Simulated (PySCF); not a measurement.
# C6H10N2Si: results and run times by method

C6H10N2Si (SMILES N[SiH2]Nc1ccccc1) has 19 atoms, and is taken here as neutral and with spin multiplicity 1. An NMR calculation at the PBE0/pcSseg-1 level (210 basis functions) took 71 s in PySCF, on 1 thread of an Arm Neoverse N1. Every run below took under five minutes.

Neighbour distances include: Si–N 1.72 to 1.73 Å, C–N 1.37 Å, C–C 1.38 to 1.40 Å, Si–H 1.46 to 1.47 Å. NMR calculation with field gradients, computed with PySCF 2.14.0 (with in-house routines). Settings: pcSseg-1 (210 functions); density fitting. PBE0 took 71 s on 1 thread of an Arm Neoverse N1. Result: mean C shielding 57.0 ppm, mean H shielding 26.77 ppm, HOMO–LUMO gap 5.90 eV.

Another geometry was used too. Neighbour distances include: Si–N 1.72 to 1.75 Å, C–N 1.39 Å, C–C 1.39 to 1.41 Å, Si–H 1.50 Å. TDDFT calculation with polarisability, computed with PySCF 2.14.0 (with in-house routines). Settings: def2-SVPD (264 functions); density fitting; continuum solvent, methanol. CAM-B3LYP (6 singlets) took 70 s on 1 thread of an Arm Neoverse V1. Result: lowest singlet excitation 4.84 eV, HOMO–LUMO gap 8.00 eV.

Each time is the wall time of a single run on a shared host, where other jobs can slow it. Results belong to these settings; their convergence is not shown here.
